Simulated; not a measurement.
# Cr2PbO3 at 2 levels of theory: results, times and hardware

The system is a crystal of composition Cr2PbO3. A run at the r²SCAN level (6 atoms, 12×12×12 k mesh) took 4.5 min, on 1 thread of an Arm Neoverse V1. Every run below took under five minutes.

Cell: 6 atoms, space group I4/mmm, edges of 5.770 Å, angles of 140.1°, 140.1° and 57.8°, 13.09 Å³ per atom. Single points with forces, stress and populations, run with an electronic-structure code. Settings: a 12×12×12 k mesh; spin-polarised. Each one ran with 1 thread of an Arm Neoverse V1.

| Method | Basis | Gap (eV) | Pressure (GPa) | Largest force (eV/Å) | Net moment (μB) | Wall time | Notes |
| --- | --- | --- | --- | --- | --- | --- | --- |
| PBE | PAW, 420 eV | none | 0.0 | 0.000 | 6.24 | 4.6 min | also bands on a path, DOS, Bader charges and fields on a grid |
| r²SCAN | PAW, 500 eV | none | −2.3 | 0.140 | 6.34 | 4.5 min |  |

No ratio is drawn from the two times, since the runs differ in settings.

The r²SCAN run was launched with `dft run input.yaml --threads 1 --pin off --max-ram 2560MiB --backend cpu --events-out ev --progress --plain --runs-dir out`.

Each time is the wall time of a single run on a host shared with other jobs, which makes it rough. The times of the program are those of a development build of December 2026. With spin, its times can include a search for a lower state. Some runs may not have reached the lowest state. The results hold for the settings shown, and need not be converged.
